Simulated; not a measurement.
# Li6Te2: results and run times by method

Li6Te2 has 8 atoms, and is taken here with a charge of −1 and with spin multiplicity 2. A run at the PBE0-D4/def2-TZVPD level (220 basis functions) took 14 s, on 4 threads of an Intel Xeon Platinum 8581C (Emerald Rapids), building on an earlier run. Every run below took under a minute.

Neighbour distances: Li–Te 2.57 to 2.74 Å, Li–Li 2.73 to 3.15 Å. Single points, run with an electronic-structure code. Settings: def2-TZVPD (220 functions); unrestricted; no search from other starts; core potential; started from an earlier run. Hardware for each run: 4 threads of an Intel Xeon Platinum 8581C (Emerald Rapids).

| Method | Energy (hartree) | Wall time |
| --- | --- | --- |
| PBE-D4 | −581.32625 | 8.0 s |
| r²SCAN-D4 | −581.65834 | 18 s |
| PBE0-D4 | −581.39471 | 14 s |

No ratio to PBE-D4 is drawn for r²SCAN-D4 or PBE0-D4, because of a start from an earlier run. The highest filled level lies above zero in at least one run, where the extra charge is then held only by the finite basis.

The PBE0-D4 run was launched with `dft run in.yaml --threads 4 --pin off --events-out ev --progress --plain --max-ram 3916MiB`.

Times are wall-clock times, each measured once on a shared host, where other jobs can slow it. The times of the program are those of a development build of December 2026. The results hold for the settings shown, and need not be converged.
